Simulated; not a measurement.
# Al4B3: results and run times by method

Al4B3 has 7 atoms, and is taken here as neutral and with spin multiplicity 2. A run at the B3LYP-D4/def2-TZVP level (241 basis functions) needed 11 s, on 4 threads of an Arm Neoverse V2, building on an earlier run. Every run below took under a minute.

Neighbour distances: Al–Al 2.46 to 2.54 Å, Al–B 2.03 to 2.36 Å, B–B 1.54 to 1.71 Å. Single points, run with an electronic-structure code. Settings: unrestricted; no search from other starts. Hardware for each run: 4 threads of an Arm Neoverse V2.

| Method | Basis | Energy (hartree) | Wall time | Notes |
| --- | --- | --- | --- | --- |
| BLYP-D4 | def2-TZVP (241 functions) | −1044.19359 | 6.5 s | started from an earlier run |
| PBE-D4 | def2-TZVP (241 functions) | −1043.56362 | 7.0 s | started from an earlier run |
| r²SCAN-D4 | def2-TZVP (241 functions) | −1044.04215 | 18 s | started from an earlier run |
| HF | 6-31G (79 functions) | −1041.40570 | 1.2 s |  |
| B3LYP-D4 | def2-TZVP (241 functions) | −1044.27703 | 11 s | started from an earlier run |
| PBE0-D4 | def2-TZVP (241 functions) | −1043.64528 | 14 s | started from an earlier run |

No ratio to PBE-D4/def2-TZVP is drawn for r²SCAN-D4/def2-TZVP, B3LYP-D4/def2-TZVP or PBE0-D4/def2-TZVP, because of a start from an earlier run. ⟨S²⟩ of the unrestricted determinant reaches 1.22, against 0.75 for a pure spin state.

The B3LYP-D4/def2-TZVP run was launched with `dft run in.yaml --threads 4 --pin off --events-out ev --progress --plain --max-ram 4787MiB`.

Each time is the wall time of a single run on a host shared with other jobs, which makes it rough. The times of the program are those of a development build of December 2026. Results belong to these settings; their convergence is not shown here.
